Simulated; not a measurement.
# How long does CCSD(T) take for Ge2H5SCl?

Ge2H5SCl (SMILES [Cl][GeH2][S][GeH3]) has 9 atoms, and is taken here as neutral and with spin multiplicity 1. A run at the CCSD(T)/def2-TZVPP level (250 basis functions) finished in 70 s, on 4 threads of an AMD EPYC 9R45 (Zen 5). Every run below took under five minutes.

Neighbour distances: Ge–Cl 2.16 Å, Ge–S 2.20 to 2.23 Å, Ge–H 1.53 to 1.54 Å. Single points, run with an electronic-structure code. Hardware for each run: 4 threads of an AMD EPYC 9R45 (Zen 5).

| Method | Basis | Energy (hartree) | Correlation energy (hartree) | HOMO–LUMO gap (eV) | Dipole (D) | Wall time | Notes |
| --- | --- | --- | --- | --- | --- | --- | --- |
| LDA | def2-TZVPP (250 functions) | −5006.29802 | – | 4.74 | – | 0.60 s |  |
| BLYP-D4 | def2-TZVPP (250 functions) | −5015.62321 | – | 4.80 | – | 0.85 s |  |
| B97M-V | def2-TZVPP (250 functions) | −5014.52550 | – | 5.56 | – | 3.0 s |  |
| r²SCAN-D4 | def2-TZVPP (250 functions) | −5015.44208 | – | 5.46 | 1.48 | 1.9 s | also forces |
| HSE06-D4 | def2-TZVPP (250 functions) | −5014.69201 | – | 6.27 | – | 1.8 s |  |
| PBE0-D4 | def2-TZVPP (250 functions) | −5014.70688 | – | 7.04 | – | 1.6 s |  |
| ωB97X-V | def2-TZVPP (250 functions) | −5015.00782 | – | 11.48 | – | 3.4 s |  |
| PBE-QIDH | def2-TZVPP (250 functions) | −5013.87894 | – | – | – | 2.5 s | 28 frozen orbitals |
| MP2 | def2-QZVPP (468 functions) | −5012.34488 | −1.44568 | – | – | 9.5 s | 28 frozen orbitals |
| RPA@PBE | def2-TZVPP (250 functions) | −5012.15148 | −1.44538 | – | – | 1.9 s | 28 frozen orbitals |
| CCSD(T) | def2-TZVPP (250 functions) | −5011.75753 | −0.96657 | – | – | 70 s | 28 frozen orbitals |

At the same numerical settings on the same kind of machine, PBE-QIDH/def2-TZVPP took about 0.82 times as long as B97M-V/def2-TZVPP, RPA@PBE/def2-TZVPP about 0.62 times and CCSD(T)/def2-TZVPP about 23 times. A ratio under one can come from fewer iterations or a quieter host. No ratio to B97M-V/def2-TZVPP is drawn for MP2/def2-QZVPP, since the runs differ in settings.

The CCSD(T)/def2-TZVPP run was launched with `dft run in.yaml --threads 4 --pin off --events-out ev --progress --plain --max-ram 10444MiB`.

Times are wall-clock times, each measured once on a host shared with other jobs, which makes it rough. The program was a development build of December 2026, and later builds may differ in speed. Unless noted, its times include a search for a lower state from other starts. The results hold for the settings shown, and need not be converged.
